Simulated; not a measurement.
# How long does CCSD(T) take for C4H4BrNS?

C4H4BrNS (SMILES Nc1cc(Br)cs1) has 11 atoms, and is taken here as neutral and with spin multiplicity 1. A run at the CCSD(T)/def2-SVP level (140 basis functions) finished in 68 s, on 2 threads of an Arm Neoverse V1. Every run below took under five minutes.

Neighbour distances include: C–Br 1.88 Å, C–S 1.73 to 1.74 Å, C–N 1.38 Å, C–C 1.36 to 1.43 Å. Single points, computed with an electronic-structure code. Each one ran with 2 threads of an Arm Neoverse V1.

| Method | Basis | Energy (hartree) | Correlation energy (hartree) | Wall time | Notes |
| --- | --- | --- | --- | --- | --- |
| MP2 | def2-TZVPP (301 functions) | −3179.55256 | −1.29299 | 21 s | 19 frozen orbitals |
| CCSD(T) | def2-SVP (140 functions) | −3178.69429 | −1.12720 | 68 s | 19 frozen orbitals |

No ratio is drawn from the two times, since the runs differ in settings.

Another geometry was used too. Neighbour distances include: C–Br 1.89 Å, C–S 1.73 to 1.74 Å, C–N 1.37 Å, C–C 1.35 to 1.42 Å. Single point, run with an electronic-structure code. Settings: def2-SVP (140 functions); no search from other starts. r²SCAN-D4 took 4.5 s on 2 threads of an Arm Neoverse V1. Result: energy −3181.17638 hartree, HOMO–LUMO gap 4.22 eV.

The CCSD(T)/def2-SVP run was launched with `dft run input.yaml --threads 2 --pin off --max-ram 5220MiB --events-out events.jsonl --progress --plain --runs-dir runs`.

Each time is the wall time of a single run on a host shared with other jobs, which makes it rough. The times of the program are those of a development build of December 2026. Unless noted, its times include a search for a lower state from other starts. Results belong to these settings; their convergence is not shown here.
